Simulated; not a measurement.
# Timings for C3H4BLi: HF and r²SCAN

C3H4BLi has 9 atoms, and is taken here as neutral and with spin multiplicity 1. A run at the r²SCAN-D4/def2-SVP level (85 basis functions) took 4.8 s, on 2 threads of an AMD EPYC (Zen 3). Every run below took under ten seconds.

Neighbour distances include: C–C 1.21 Å, B–C 1.48 to 1.55 Å, Li–C 2.05 to 2.26 Å, Li–B 2.18 Å. Single points, computed with an electronic-structure code. Each one ran with 2 threads of an AMD EPYC (Zen 3).
- r²SCAN-D4 (def2-SVP, 85 functions; no search from other starts): 4.8 s; energy −148.83371 hartree
- HF (STO-3G, 29 functions): 0.85 s; energy −146.16131 hartree

No cost ratio is given, since the runs differ in settings.

The r²SCAN-D4/def2-SVP run was launched with `dft run input.yaml --threads 2 --pin off --max-ram 4350MiB --events-out events.jsonl --progress --plain --runs-dir runs`.

Each time is the wall time of a single run on a host shared with other jobs, which makes it rough. The times of the program are those of a development build of December 2026. Unless noted, its times include a search for a lower state from other starts. The results hold for the settings shown, and need not be converged.
